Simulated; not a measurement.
# The cost of calculations on K2ReBr6

The system is a crystal of composition K2ReBr6. A relaxation of cell and atoms at the r²SCAN level (9 atoms, 6×6×6 k mesh) finished in 2.5 min, on 2 threads of an Arm Neoverse V1, building on an earlier run. Every run below took under ten minutes.

Starting cell: 9 atoms, space group Fm-3m, edges of 7.424 Å, angles of 60°, 32.15 Å³ per atom. Relaxation of cell and atoms, run with an electronic-structure code. Further output: DOS, Bader charges, populations and fields on a grid. Settings: plane waves to 500 eV with PAW; a 6×6×6 k mesh; no spin polarisation; started from an earlier run. r²SCAN took 2.5 min on 2 threads of an Arm Neoverse V1. Result: relaxed volume 30.70 Å³/atom, no gap.

Starting cell: 9 atoms, space group Fm-3m, edges of 7.380 Å, angles of 60°, 31.59 Å³ per atom. Relaxation of cell and atoms, computed with an electronic-structure code. Further output: populations. Settings: plane waves to 420 eV with PAW; a 6×6×6 k mesh; spin-polarised. PBE took 5.1 min on 1 thread of an Arm Neoverse N1. Result: relaxed volume 33.60 Å³/atom, gap 0.96 eV, net moment 3.00 μB.

The r²SCAN run was launched with `dft run input.yaml --threads 2 --pin off --max-ram 3584MiB --backend cpu --events-out ev --progress --plain --runs-dir out`.

Times are wall-clock times, each measured once on a host shared with other jobs, which makes it rough. The times of the program are those of a development build of December 2026. With spin, its times can include a search for a lower state. Gaps are read on the k mesh, which can miss the band edges. The results hold for the settings shown, and need not be converged.
